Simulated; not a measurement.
# CH3Hf: results and run times by method

CH3Hf has 5 atoms, and is taken here with a charge of +1 and with spin multiplicity 3, which need not be its ground state. A run at the CCSDT(Q)/def2-TZVPP level (129 basis functions) took 2.2 min, on one NVIDIA H100 GPU and 2 threads of an AMD EPYC 7R13 (Zen 3). Every run below took under five minutes.

Neighbour distances: Hf–C 2.57 Å, C–H 1.09 Å. Single points, computed with an electronic-structure code. Settings: core potential.

| Method | Basis | Energy (hartree) | Correlation energy (hartree) | Wall time | Hardware | Notes |
| --- | --- | --- | --- | --- | --- | --- |
| PBE | def2-TZVPP (129 functions) | −87.50359 | – | 22 s | 1 × NVIDIA H100 + 2 threads, AMD EPYC 7R13 (Zen 3) | unrestricted |
| B97M-V | def2-TZVPP (129 functions) | −87.55298 | – | 53 s | 1 × NVIDIA H100 + 2 threads, AMD EPYC 7R13 (Zen 3) | unrestricted |
| r²SCAN | def2-TZVPP (129 functions) | −87.53951 | – | 54 s | 1 × NVIDIA H100 + 2 threads, AMD EPYC 7R13 (Zen 3) | unrestricted; also forces |
| HF | def2-TZVPP (129 functions) | −86.77586 | – | 30 s | 1 thread, AMD EPYC 7R13 (Zen 3) | unrestricted |
| B3LYP | def2-TZVPP (129 functions) | −87.56833 | – | 11 s | 1 × NVIDIA H100 + 2 threads, AMD EPYC 7R13 (Zen 3) | unrestricted |
| PBE0 | def2-SVP (61 functions) | −87.42462 | – | 49 s | 1 thread, Arm Neoverse V1 | unrestricted; also forces |
| ωB97M-V | def2-TZVPP (129 functions) | −87.42988 | – | 55 s | 1 × NVIDIA H100 + 2 threads, AMD EPYC 7R13 (Zen 3) | unrestricted; also forces |
| B2PLYP | def2-TZVPP (129 functions) | −87.33748 | – | 17 s | 1 × NVIDIA H100 + 2 threads, AMD EPYC 7R13 (Zen 3) | 5 frozen orbitals; unrestricted |
| RPA@PBE | def2-TZVPP (129 functions) | −87.18711 | −0.43845 | 32 s | 1 × NVIDIA H100 + 2 threads, AMD EPYC 7R13 (Zen 3) | 5 frozen orbitals; unrestricted |
| CCSD(T) | def2-TZVPP (129 functions) | −87.02549 | −0.25742 | 54 s | 1 × NVIDIA H100 + 2 threads, AMD EPYC 7R13 (Zen 3) | 5 frozen orbitals; restricted open-shell; also forces |
| CCSDT(Q) | def2-TZVPP (129 functions) | −87.03012 | −0.25810 | 2.2 min | 1 × NVIDIA H100 + 2 threads, AMD EPYC 7R13 (Zen 3) | 5 frozen orbitals; unrestricted |

No ratio to PBE/def2-TZVPP is drawn for the higher levels, because of different hardware or settings or searches for a lower state. Some correlated runs don't start from the lowest Hartree–Fock determinant. ⟨S²⟩ of the unrestricted determinant reaches 2.39, against 2.00 for a pure spin state. The T1 diagnostic reaches 0.051, so coupled cluster is less dependable here than usual.

The CCSDT(Q)/def2-TZVPP run was launched with `dft run in.yaml --threads 2 --pin off --events-out ev --progress --plain --max-ram 24576MiB --backend cuda --devices 0, --max-vram 18GiB`.

Each time is the wall time of a single run on a host shared with other jobs, which makes it rough. Other jobs may have used the GPU too. The times of the program are those of a development build of December 2026. Unless noted, its times include a search for a lower state from other starts. The results hold for the settings shown, and need not be converged.
